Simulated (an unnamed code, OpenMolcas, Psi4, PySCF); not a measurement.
Timings for SiH2OF: PBE, CCSD(T) and more

SiH2OF (SMILES O[SiH]F) has 5 atoms, and is taken here as neutral and with spin multiplicity 2. A run at the CCSD(T)/def2-TZVP level (111 basis functions) needed 76 s in the unnamed code, on 1 thread of an Intel Xeon Platinum 8259CL (Cascade Lake).

Neighbour distances: Si–F 1.60 Å, Si–O 1.64 Å, Si–H 1.49 Å, O–H 0.96 Å. Single points, run with the unnamed code. Settings: unrestricted.

Method    Basis                      Energy (hartree)  Correlation energy (hartree)  Wall time  Hardware                                             Notes
BLYP      STO-3G (21 functions)      −459.76120        –                             1.9 s      1 thread, Arm Neoverse V1
PBE       STO-3G (21 functions)      −459.51345        –                             2.0 s      1 thread, Arm Neoverse V1
r²SCAN    STO-3G (21 functions)      −459.78434        –                             6.0 s      1 thread, Arm Neoverse V1
HF        STO-3G (21 functions)      −458.61502        –                             0.16 s     1 thread, Arm Neoverse V1
B3LYP     STO-3G (21 functions)      −459.84496        –                             2.2 s      1 thread, Arm Neoverse V1
HSE06     STO-3G (21 functions)      −459.57375        –                             2.7 s      1 thread, Arm Neoverse V1
ωB97M-V   STO-3G (21 functions)      −459.87947        –                             30 s       1 thread, Arm Neoverse V1
B2PLYP    STO-3G (21 functions)      −459.50100        –                             2.5 s      1 thread, Arm Neoverse V1                            7 frozen orbitals
MP2       STO-3G (21 functions)      −458.69348        −0.07846                      0.16 s     1 thread, Arm Neoverse V1                            7 frozen orbitals
RPA@PBE   STO-3G (21 functions)      −458.78225        −0.20810                      2.3 s      1 thread, Arm Neoverse V1                            7 frozen orbitals
CCSD(T)   STO-3G (21 functions)      −458.71981        −0.10479                      0.32 s     1 thread, Arm Neoverse V1                            7 frozen orbitals
CCSD(T)   def2-TZVP (111 functions)  −465.17846        −0.61474                      76 s       1 thread, Intel Xeon Platinum 8259CL (Cascade Lake)  7 frozen orbitals
CCSDT     STO-3G (21 functions)      −458.72061        −0.10559                      1.3 s      1 thread, Arm Neoverse V1                            7 frozen orbitals
CCSDT(Q)  STO-3G (21 functions)      −458.72073        −0.10571                      1.9 s      1 thread, Arm Neoverse V1                            7 frozen orbitals
CCSDTQ    STO-3G (21 functions)      −458.72066        −0.10564                      1.9 min    1 thread, Arm Neoverse V1                            7 frozen orbitals
full CI   STO-3G (21 functions)      −458.72064        –                             17 s       1 thread, Arm Neoverse V1                            7 frozen orbitals

No ratio to PBE/STO-3G is drawn for the higher levels, because of different hardware or settings or searches for a lower state. CCSDTQ/STO-3G lies 0.85 millihartree below CCSD(T)/STO-3G.

The geometry is the same as above. Single points, run with PySCF 2.14.0. Settings: STO-3G (21 functions); unrestricted. Each one ran with 1 thread of an Arm Neoverse V1.

Method   Energy (hartree)  Correlation energy (hartree)  Dipole (D)  Notes
PBE      −459.51345        –                             1.39
r²SCAN   −459.78435        –                             1.43
PBE0     −459.58599        –                             1.40
B2PLYP   −459.50099        –                             –           7 frozen orbitals
MP2      −458.69348        −0.07846                      –           7 frozen orbitals
CISD     −458.71236        −0.09734                      –           7 frozen orbitals
CCSD(T)  −458.71981        −0.10479                      –           7 frozen orbitals
CCSDT    −458.72061        −0.10559                      –           7 frozen orbitals

CCSDT lies 0.80 millihartree below CCSD(T).

The geometry is the same as above. Single points, computed with OpenMolcas 26.06. Settings: def2-TZVP (111 functions); unrestricted. Hardware for each run: 1 thread of an Arm Neoverse V2.

Method  Energy (hartree)  Dipole (D)  Notes
PBE     −465.58322        1.41        also forces
r²SCAN  −465.80735        1.46
HF      −464.56372        1.63        also forces
PBE0    −465.60974        1.46        also forces

At the same numerical settings on the same kind of machine, PBE0 took about as long as PBE. No ratio to PBE is drawn for r²SCAN, since the runs differ in settings.

The geometry is the same as above. Single points, computed with Psi4 1.11. Settings: unrestricted.

Method   Basis                            Energy (hartree)  Correlation energy (hartree)  Dipole (D)  Hardware                                               Notes
r²SCAN   def2-TZVP (111 functions)        −465.80734        –                             1.46        1 thread, Intel Xeon Platinum 8488C (Sapphire Rapids)  also forces
ωB97X-V  6-311G(2df,2pd) (126 functions)  −465.77517        –                             1.48        1 thread, Intel Xeon Platinum 8559C (Emerald Rapids)   density fitting
MP2      6-31G* (50 functions)            −464.84872        −0.41657                      –           1 thread, Intel Xeon Platinum 8488C (Sapphire Rapids)  7 frozen orbitals

No ratio to r²SCAN/def2-TZVP is drawn for ωB97X-V/6-311G(2df,2pd) or MP2/6-31G*, since the runs differ in hardware or settings.

The CCSD(T)/def2-TZVP run was launched with:
    dft run run.yaml --threads 1 --pin off --max-ram 3480MiB --events-out events.jsonl --progress --plain --runs-dir runs

Each time is the wall time of a single run on a host shared with other jobs, which makes it rough. The unnamed code was a development build of December 2026, and later builds may differ in speed. Unless noted, its times include a search for a lower state from other starts. Results belong to these settings; their convergence is not shown here.
